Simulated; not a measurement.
# The cost of calculations on SiC48

The system is a slab of composition SiC48. A run at the HSE06 level (49 atoms, 2×2×1 k mesh) needed 3.0 min, on 7 threads of an Arm Neoverse V2. Every run below took under five minutes.

Starting cell: 49 atoms, edges of 5.026, 5.026 and 23.773 Å, angles of 90°. Relaxation of the atoms, run with an electronic-structure code. Further output: populations. Settings: plane waves to 420 eV with PAW; a 3×3×1 k mesh; no spin polarisation. PBEsol took 2.1 min on 7 threads of an Arm Neoverse V2. Result: gap 1.13 eV.

Cell: 49 atoms, edges of 5.026, 5.026 and 23.773 Å, angles of 90°. Its atoms' positions may differ from those above. Single point with forces, populations and analysis of states, computed with an electronic-structure code. Settings: plane waves to 420 eV with PAW; a 2×2×1 k mesh; no spin polarisation. HSE06 took 3.0 min on 7 threads of an Arm Neoverse V2. Result: gap 2.01 eV, largest force 0.650 eV/Å.

The forces show that the atoms are well away from equilibrium.

Times are wall-clock times, each measured once on a shared host, where other jobs can slow it. The times of the program are those of a development build of December 2026. Gaps lie between the cell's highest filled and lowest empty level on the k mesh. The results hold for the settings shown, and need not be converged.
